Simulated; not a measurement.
Zn5Te5: results and run times by method

Zn5Te5 has 10 atoms, and is taken here as neutral and with spin multiplicity 3, which need not be its ground state. A run at the r²SCAN-D4/def2-SVP level (285 basis functions) took 1.7 min, on 4 threads of an Arm Neoverse V2, building on an earlier run. Every run below took under five minutes.

Neighbour distances: Zn–Te 2.46 to 2.47 Å, Zn–Zn 2.96 to 3.05 Å. Single points, computed with an electronic-structure code. Settings: def2-SVP (285 functions); unrestricted; no search from other starts; core potential. Each one ran with 4 threads of an Arm Neoverse V2.

Method     Energy (hartree)  Wall time  Notes
PBE-D4     −10234.72865      63 s
r²SCAN-D4  −10236.57467      1.7 min    started from an earlier run

No cost ratio is given, since the runs differ in settings.

The r²SCAN-D4 run was launched with:
    dft run in.yaml --threads 4 --pin off --events-out ev --progress --plain --max-ram 6963MiB

Times are wall-clock times, each measured once on a shared host, where other jobs can slow it. The program was a development build of December 2026, and later builds may differ in speed. Results belong to these settings; their convergence is not shown here.
